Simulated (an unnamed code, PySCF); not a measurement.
# C5H4OS2 at 4 levels of theory: results, times and hardware

C5H4OS2 (SMILES O=c1ccsc(S)c1) has 12 atoms, and is taken here as neutral and with spin multiplicity 1. A run at the CCSD(T)/def2-SVP level (140 basis functions) took 47 s in the unnamed code, on 2 threads of an Arm Neoverse V2.

Neighbour distances include: C–S 1.73 to 1.76 Å, C–O 1.22 Å, C–C 1.35 to 1.47 Å, S–H 1.35 Å. Single points, run with the unnamed code. Hardware for each run: 2 threads of an Arm Neoverse V2.

| Method | Basis | Energy (hartree) | Correlation energy (hartree) | Wall time | Notes |
| --- | --- | --- | --- | --- | --- |
| MP2 | def2-TZVPP (326 functions) | −1063.03766 | −1.35300 | 20 s | 16 frozen orbitals |
| CCSD(T) | def2-SVP (140 functions) | −1062.27790 | −1.17956 | 47 s | 16 frozen orbitals |

No ratio is drawn from the two times, since the runs differ in settings.

Another geometry was used too. Neighbour distances include: C–S 1.73 to 1.76 Å, C–O 1.22 Å, C–C 1.34 to 1.46 Å, S–H 1.33 Å. NMR calculation with field gradients and fields on a grid, computed with PySCF 2.14.0 (with in-house routines). Settings: pcSseg-1 (170 functions); density fitting; PBE0. Result: mean C shielding 37.6 ppm, mean H shielding 25.43 ppm, HOMO–LUMO gap 5.39 eV.

A busy host probably lengthened the run of PBE0.

Neighbour distances include: C–S 1.73 to 1.76 Å, C–O 1.22 Å, C–C 1.34 to 1.46 Å, S–H 1.33 Å. Single point, computed with the unnamed code. Settings: def2-SVP (140 functions); no search from other starts. r²SCAN-D4 took 2.0 s on 4 threads of an Arm Neoverse V2. Result: energy −1063.87698 hartree.

The CCSD(T)/def2-SVP run was launched with `dft run input.yaml --threads 2 --pin off --max-ram 5220MiB --events-out events.jsonl --progress --plain --runs-dir runs`.

Each time is the wall time of a single run on a shared host, where other jobs can slow it. The unnamed code was a development build of December 2026, and later builds may differ in speed. Unless noted, its times include a search for a lower state from other starts. The results hold for the settings shown, and need not be converged.
